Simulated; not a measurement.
# What HF and r²SCAN cost for C4H5BClN

C4H5BClN (SMILES NC1=CC=C(Cl)B1) has 12 atoms, and is taken here as neutral and with spin multiplicity 1. A run at the r²SCAN-D4/def2-SVP level (127 basis functions) took 2.8 s, on 2 threads of an Intel Xeon Platinum 8259CL (Cascade Lake). Every run below took under ten seconds.

Neighbour distances include: C–Cl 1.74 Å, C–N 1.36 Å, C–C 1.35 to 1.45 Å, B–C 1.53 to 1.62 Å. Single points, computed with an electronic-structure code. Hardware for each run: 2 threads of an Intel Xeon Platinum 8259CL (Cascade Lake).

| Method | Basis | Energy (hartree) | HOMO–LUMO gap (eV) | Wall time | Notes |
| --- | --- | --- | --- | --- | --- |
| r²SCAN-D4 | def2-SVP (127 functions) | −694.69177 | 0.84 | 2.8 s | no search from other starts |
| HF | STO-3G (44 functions) | −685.13986 | – | 0.40 s |  |

No ratio is drawn from the two times, since the runs differ in settings.

The r²SCAN-D4/def2-SVP run was launched with `dft run input.yaml --threads 2 --pin off --max-ram 5220MiB --events-out events.jsonl --progress --plain --runs-dir runs`.

Each time is the wall time of a single run on a shared host, where other jobs can slow it. The program was a development build of December 2026, and later builds may differ in speed. Unless noted, its times include a search for a lower state from other starts. The results hold for the settings shown, and need not be converged.
